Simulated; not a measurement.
C3H7KO at 2 levels of theory: results, times and hardware

C3H7KO (SMILES CCC=[O+][KH-]) has 12 atoms, and is taken here as neutral and with spin multiplicity 1. A run at the r²SCAN-D4/def2-SVP level (115 basis functions) took 4.5 s, on 2 threads of an Arm Neoverse V2. Every run below took under ten seconds.

Neighbour distances include: K–O 2.33 Å, C–O 1.20 Å, C–C 1.49 to 1.53 Å, K–H 1.81 Å. Single points, computed with an electronic-structure code. Each run used 2 threads of an Arm Neoverse V2.

Method     Basis                     Energy (hartree)  Wall time  Notes
r²SCAN-D4  def2-SVP (115 functions)  −793.22303        4.5 s      no search from other starts
HF         STO-3G (40 functions)     −783.09714        0.18 s

No ratio is drawn from the two times, since the runs differ in settings.

The r²SCAN-D4/def2-SVP run was launched with:
    dft run input.yaml --threads 2 --pin off --max-ram 4350MiB --events-out events.jsonl --progress --plain --runs-dir runs

Times are wall-clock times, each measured once on a host shared with other jobs, which makes it rough. The times of the program are those of a development build of December 2026. Unless noted, its times include a search for a lower state from other starts. The results hold for the settings shown, and need not be converged.
